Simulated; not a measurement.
# HfH2Se2Cl2 at 11 levels of theory: results, times and hardware

HfH2Se2Cl2 (SMILES [Cl][Hf]([Cl])([SeH])[SeH]) has 7 atoms, and is taken here as neutral and with spin multiplicity 1. A run at the CCSD(T)/def2-SVP level (142 basis functions) needed 33 s, on 4 threads of an Arm Neoverse V1. Every run below took under a minute.

Neighbour distances: Hf–Se 2.54 to 2.55 Å, Hf–Cl 2.32 to 2.33 Å, Se–H 1.48 Å. Single points, computed with an electronic-structure code. Settings: core potential. Each one ran with 4 threads of an Arm Neoverse V1.

| Method | Basis | Energy (hartree) | Correlation energy (hartree) | HOMO–LUMO gap (eV) | Dipole (D) | Wall time | Notes |
| --- | --- | --- | --- | --- | --- | --- | --- |
| LDA | def2-TZVPP (264 functions) | −5763.09413 | – | 3.40 | – | 2.0 s |  |
| revPBE-D4 | def2-TZVPP (264 functions) | −5772.52609 | – | 3.49 | – | 3.7 s |  |
| B97M-V | def2-TZVPP (264 functions) | −5771.92526 | – | 3.99 | – | 17 s |  |
| r²SCAN-D4 | def2-TZVPP (264 functions) | −5772.97663 | – | 3.91 | 0.54 | 9.5 s | also forces |
| BHLYP-D4 | def2-TZVPP (264 functions) | −5772.91227 | – | 7.30 | – | 8.0 s |  |
| HSE06-D4 | def2-TZVPP (264 functions) | −5772.14225 | – | 4.61 | – | 8.5 s |  |
| PBE0-D4 | def2-TZVPP (264 functions) | −5772.15282 | – | 5.37 | – | 7.5 s |  |
| B2PLYP | def2-TZVPP (264 functions) | −5771.90921 | – | – | – | 12 s | 28 frozen orbitals |
| MP2 | def2-TZVPP (264 functions) | −5768.88371 | −1.24680 | – | – | 7.0 s | 28 frozen orbitals |
| RPA@PBE | def2-TZVPP (264 functions) | −5769.46383 | −1.91609 | – | – | 10 s | 28 frozen orbitals |
| CCSD(T) | def2-SVP (142 functions) | −5767.72436 | −1.01661 | – | – | 33 s | 28 frozen orbitals |

On like hardware and at like settings, B2PLYP/def2-TZVPP took about 6.0 times as long as LDA/def2-TZVPP, MP2/def2-TZVPP about 3.5 times and RPA@PBE/def2-TZVPP about 5.0 times. No ratio to LDA/def2-TZVPP is drawn for r²SCAN-D4/def2-TZVPP or CCSD(T)/def2-SVP, since the runs differ in settings.

The CCSD(T)/def2-SVP run was launched with `dft run in.yaml --threads 4 --pin off --events-out ev --progress --plain --max-ram 11315MiB`.

Each time is the wall time of a single run on a shared host, where other jobs can slow it. The program was a development build of December 2026, and later builds may differ in speed. Unless noted, its times include a search for a lower state from other starts. The results hold for the settings shown, and need not be converged.
